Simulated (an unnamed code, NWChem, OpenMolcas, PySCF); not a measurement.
CH3FGeO: results and run times by method

CH3FGeO (SMILES C[O][Ge][F]) has 7 atoms, and is taken here as neutral and with spin multiplicity 1. A run at the CCSD(T)/6-31G* level (80 basis functions) finished in 43 s in OpenMolcas, on 1 thread of an Intel Xeon 6975P-C (Granite Rapids).

Neighbour distances: Ge–F 1.77 Å, Ge–O 1.76 Å, C–O 1.41 Å, C–H 1.09 Å. Single points, run with OpenMolcas 26.06. Settings: 6-31G* (80 functions). Each run used 1 thread of an Intel Xeon 6975P-C (Granite Rapids).

Method   Energy (hartree)  Correlation energy (hartree)  HOMO–LUMO gap (eV)  Dipole (D)  Wall time  Notes
PBE      −2291.19997       –                             4.22                0.75        19 s       also forces
SVWN5    −2287.04981       –                             4.19                0.82        14 s       also forces
TPSS     −2291.73638       –                             4.37                0.78        27 s       also forces
r²SCAN   −2291.61842       –                             4.61                0.76        26 s       also forces
HF       −2289.03552       –                             11.93               0.67        6.9 s      also forces
B3LYP    −2291.78775       –                             5.85                0.69        19 s       also forces
M06-2X   −2291.65120       –                             8.26                0.66        25 s       also forces
PBE0     −2291.25241       –                             6.27                0.68        18 s       also forces
B2PLYP   −2291.18288       –                             –                   –           13 s       12 frozen orbitals
MP2      −2289.75712       −0.72160                      –                   –           4.5 s      12 frozen orbitals
CCSD(T)  −2289.78410       −0.74857                      –                   –           43 s       12 frozen orbitals

At the same numerical settings on the same kind of machine, r²SCAN took about 1.3 times as long as PBE, and PBE0 about as long. No ratio to PBE is drawn for B2PLYP, MP2 or CCSD(T), since the runs differ in settings. MP2 gives 96 % of the correlation energy of CCSD(T).

The geometry is the same as above. Single points, computed with PySCF 2.14.0. Each run used 1 thread of an Intel Xeon at 2.7 GHz.

Method  Basis                        Energy (hartree)  Correlation energy (hartree)  HOMO–LUMO gap (eV)  Dipole (D)  Notes
SVWN5   def2-SVP (89 functions)      −2286.92225       –                             4.22                0.82        also forces
HF      def2-SVP (89 functions)      −2288.89737       –                             12.05               0.78        also forces
PBE0    def2-SVP (89 functions)      −2291.11753       –                             6.29                0.74        also forces
CCSD    aug-cc-pVDZ (132 functions)  −2290.02010       −0.68658                      –                   –           12 frozen orbitals

The geometry is the same as above. Single points, run with NWChem 7.3.0. Settings: 6-31G* (80 functions). Hardware for each run: 1 thread of an AMD EPYC 9R45 (Zen 5).

Method   Energy (hartree)  Correlation energy (hartree)  HOMO–LUMO gap (eV)  Dipole (D)  Notes
PBE      −2291.19997       –                             4.22                0.75        also forces
HF       −2289.03552       –                             –                   0.67        also forces
PBE0     −2291.25241       –                             6.27                0.68        also forces
MP2      −2289.75712       −0.72160                      –                   –           12 frozen orbitals; also forces
CCSD(T)  −2289.78410       −0.74857                      –                   –           12 frozen orbitals

With matching settings and hardware, PBE0 took about as long as PBE. No ratio to PBE is drawn for MP2 or CCSD(T), since the runs differ in settings. MP2 gives 96 % of the correlation energy of CCSD(T).

Neighbour distances at the start: Ge–F 1.79 Å, Ge–O 1.80 Å, C–O 1.42 Å, C–H 1.11 Å. Geometry optimisations, run with the unnamed code. Settings: def2-SVP (89 functions). Each run used 1 thread of an Arm Neoverse V2.

Method   Energy (hartree)  Dipole (D)
PBE-D4   −2291.07141       0.64
ωB97M-V  −2291.42173       0.65

The CCSD(T)/6-31G* (OpenMolcas) run was launched with:
    pymolcas run.input > run.log

Times are wall-clock times, each measured once on a host shared with other jobs, which makes it rough. The unnamed code was a development build of December 2026. The results hold for the settings shown, and need not be converged.
